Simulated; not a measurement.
# W18S36O at 3 levels of theory: results, times and hardware

The system is a supercell of composition W18S36O with a charge of −2 per cell. A run at the HSE06 level (55 atoms, 1×1×1 shifted k mesh) finished in 76 s, on one NVIDIA H100 GPU and 2 threads of an AMD EPYC 7R13 (Zen 3), building on an earlier run. Every run below took under five minutes.

Cell: 55 atoms, edges of 9.381, 9.381 and 12.165 Å, angles of 90°, 90° and 120°, 16.86 Å³ per atom. Single points with forces, run with an electronic-structure code. Settings: spin-polarised; total moment held. Each one ran with one NVIDIA H100 GPU and 2 threads of an AMD EPYC 7R13 (Zen 3).
- PBE (plane waves to 420 eV with PAW (an earlier set); 1×1×1 mesh; started from an earlier run): 4.5 s; gap 0.01 eV, largest force 1.113 eV/Å, net moment 2.00 μB
- r²SCAN (plane waves to 500 eV with PAW (an earlier set); 1×1×1 shifted mesh): 12 s; no gap, largest force 0.793 eV/Å, net moment 2.00 μB
- HSE06 (plane waves to 420 eV with PAW (an earlier set); 1×1×1 shifted mesh; started from an earlier run; also populations, field gradients and analysis of states): 76 s; gap 0.24 eV, largest force 1.151 eV/Å, net moment 2.00 μB

No ratio to PBE is drawn for r²SCAN or HSE06, since the runs differ in settings. At one k point in this cell, the results of HSE06 may be off. The forces show that the atoms are well away from equilibrium.

Each time is the wall time of a single run on a host shared with other jobs, which makes it rough. Other jobs may have used the GPU too. The times of the program are those of a development build of December 2026. With spin, its times can include a search for a lower state. Gaps lie between the cell's highest filled and lowest empty level on the k mesh. The 1×1×1 mesh is coarse, and a denser one would cost more. Results belong to these settings; their convergence is not shown here.
